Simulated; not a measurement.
# How long does r²SCAN take for SiPHO2?

SiPHO2 (SMILES O=[SiH]P=O) has 5 atoms, and is taken here as neutral and with spin multiplicity 1. A run at the r²SCAN-D4/def2-SVP level (69 basis functions) took 1.5 s, on 1 thread of an Arm Neoverse V2. Every run below took under ten seconds.

Neighbour distances: Si–P 2.33 Å, P–O 1.46 Å, Si–O 1.51 Å, Si–H 1.47 Å. Single points, run with an electronic-structure code. Hardware for each run: 1 thread of an Arm Neoverse V2.

| Method | Basis | Energy (hartree) | Wall time | Notes |
| --- | --- | --- | --- | --- |
| r²SCAN-D4 | def2-SVP (69 functions) | −781.40429 | 1.5 s | no search from other starts |
| HF | STO-3G (29 functions) | −770.63087 | 0.64 s |  |

No ratio is drawn from the two times, since the runs differ in settings.

The r²SCAN-D4/def2-SVP run was launched with `dft run input.yaml --threads 1 --pin off --max-ram 2610MiB --events-out events.jsonl --progress --plain --runs-dir runs`.

Each time is the wall time of a single run on a host shared with other jobs, which makes it rough. The times of the program are those of a development build of December 2026. Unless noted, its times include a search for a lower state from other starts. The results hold for the settings shown, and need not be converged.
